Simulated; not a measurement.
# How long does ωB97X-V take for Si2NH5F2?

Si2NH5F2 has 10 atoms, and is taken here with a charge of +1 and with spin multiplicity 2. A run at the ωB97X-V/pcseg-2 level (228 basis functions) needed 18 s, on 4 threads of an Arm Neoverse V1. Every run below took under a minute.

Neighbour distances include: Si–Si 2.33 Å, Si–F 1.59 to 1.60 Å, Si–N 1.69 Å, Si–H 1.49 Å. Single points with forces, computed with an electronic-structure code. Settings: unrestricted. Each run used 4 threads of an Arm Neoverse V1.

| Method | Basis | Energy (hartree) | Wall time | Notes |
| --- | --- | --- | --- | --- |
| BLYP | def2-SVP (103 functions) | −835.78070 | 4.2 s |  |
| RPBE | 6-31G (63 functions) | −835.93610 | 1.1 s | no search from other starts |

No ratio is drawn from the two times, since the runs differ in settings.

Another geometry was used too. Neighbour distances include: Si–Si 2.45 Å, Si–F 1.67 to 1.68 Å, Si–N 1.77 Å, Si–H 1.56 Å. The geometry need not be a minimum. Single point, run with an electronic-structure code. Settings: pcseg-2 (228 functions); unrestricted. ωB97X-V took 18 s on 4 threads of an Arm Neoverse V1. Result: energy −836.15695 hartree.

The ωB97X-V/pcseg-2 run was launched with `dft run in.yaml --threads 4 --pin off --events-out ev --progress --plain --max-ram 10444MiB`.

Times are wall-clock times, each measured once on a shared host, where other jobs can slow it. The times of the program are those of a development build of December 2026. Unless noted, its times include a search for a lower state from other starts. The results hold for the settings shown, and need not be converged.
